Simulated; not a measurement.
# How long does HSE06 take for In33P32?

The system is a supercell of composition In33P32 with a charge of −1 per cell. A run at the HSE06 level (65 atoms, 1×1×1 shifted k mesh) finished in 44 s, on one NVIDIA GB300 GPU and 8 threads of an Arm Neoverse V2. Every run below took under a minute.

Cell: 65 atoms, edges of 11.756 Å, angles of 90°, 25.00 Å³ per atom. Single point with forces, populations and analysis of states, run with an electronic-structure code. Settings: plane waves to 420 eV with PAW; a 1×1×1 shifted k mesh; no spin polarisation; symmetry off. HSE06 took 44 s on one NVIDIA GB300 GPU and 8 threads of an Arm Neoverse V2. Result: gap 1.03 eV, largest force 0.095 eV/Å.

Starting cell: 65 atoms, edges of 11.756 Å, angles of 90°, 25.00 Å³ per atom. Its atoms' positions may differ from those above. Relaxation of the atoms, run with an electronic-structure code. Further output: populations. Settings: plane waves to 420 eV with PAW; a 1×1×1 shifted k mesh; no spin polarisation; symmetry off. PBEsol took 4.2 s on one NVIDIA GB200 GPU and 8 threads of an Arm Neoverse V2. Result: gap 0.16 eV.

The HSE06 run was launched with `dft run in.yaml --threads 8 --pin off --max-ram 118750MiB --runs-dir r --events-out ev --progress --plain --backend cuda --devices 0,`.

Times are wall-clock times, each measured once on a shared host, where other jobs can slow it. Other jobs may have used the GPU too. The times of the program are those of a development build of December 2026. Gaps lie between the cell's highest filled and lowest empty level on the k mesh. The results hold for the settings shown, and need not be converged.
